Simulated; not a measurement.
# Mg8Al16SeO31: results and run times by method

The system is a supercell of composition Mg8Al16SeO31. A run at the HSE06 level (56 atoms, 1×1×1 shifted k mesh) took 30 s, on one NVIDIA H100 GPU and 2 threads of an AMD EPYC 7R13 (Zen 3). Every run below took under a minute.

Cell: 56 atoms, edges of 8.106 Å, angles of 90°, 9.51 Å³ per atom. Single point with forces, populations and analysis of states, run with an electronic-structure code. Settings: plane waves to 420 eV with PAW; a 1×1×1 shifted k mesh; no spin polarisation; symmetry off. HSE06 took 30 s on one NVIDIA H100 GPU and 2 threads of an AMD EPYC 7R13 (Zen 3). Result: gap 6.35 eV, largest force 0.220 eV/Å.

Starting cell: 56 atoms, edges of 8.106 Å, angles of 90°, 9.51 Å³ per atom. Its atoms' positions may differ from those above. Relaxation of the atoms, run with an electronic-structure code. Further output: populations and fields on a grid. Settings: plane waves to 420 eV with PAW; a 1×1×1 shifted k mesh; no spin polarisation; symmetry off. PBEsol took 30 s on one NVIDIA H100 GPU and 2 threads of an AMD EPYC 7R13 (Zen 3). Result: gap 4.80 eV.

The HSE06 run was launched with `dft run in.yaml --threads 2 --pin off --max-ram 19000MiB --runs-dir r --events-out ev --progress --plain --backend cuda --devices 0, --max-vram 18GiB`.

Each time is the wall time of a single run on a shared host, where other jobs can slow it. Other jobs may have used the GPU too. The times of the program are those of a development build of December 2026. Gaps lie between the cell's highest filled and lowest empty level on the k mesh. The 1×1×1 mesh is coarse, and a denser one would cost more. Results belong to these settings; their convergence is not shown here.
